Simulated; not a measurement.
# ZnN2H3SF: results and run times by method

ZnN2H3SF has 8 atoms, and is taken here as neutral and with spin multiplicity 1. A run at the r²SCAN-D4/def2-SVP level (106 basis functions) finished in 2.1 s, on 2 threads of an Arm Neoverse V1.

Neighbour distances include: Zn–F 1.77 Å, Zn–N 2.00 Å, N–S 1.45 to 1.64 Å, Zn–H 1.45 Å. Single points, run with an electronic-structure code. Hardware for each run: 2 threads of an Arm Neoverse V1.

| Method | Basis | Energy (hartree) | Wall time | Notes |
| --- | --- | --- | --- | --- |
| r²SCAN-D4 | def2-SVP (106 functions) | −2388.01139 | 2.1 s | no search from other starts |
| HF | STO-3G (45 functions) | −2357.50986 | 3.9 s |  |

No cost ratio is given, since the runs differ in settings.

The r²SCAN-D4/def2-SVP run was launched with `dft run input.yaml --threads 2 --pin off --max-ram 4350MiB --events-out events.jsonl --progress --plain --runs-dir runs`.

Times are wall-clock times, each measured once on a shared host, where other jobs can slow it. The program was a development build of December 2026, and later builds may differ in speed. Unless noted, its times include a search for a lower state from other starts. Results belong to these settings; their convergence is not shown here.
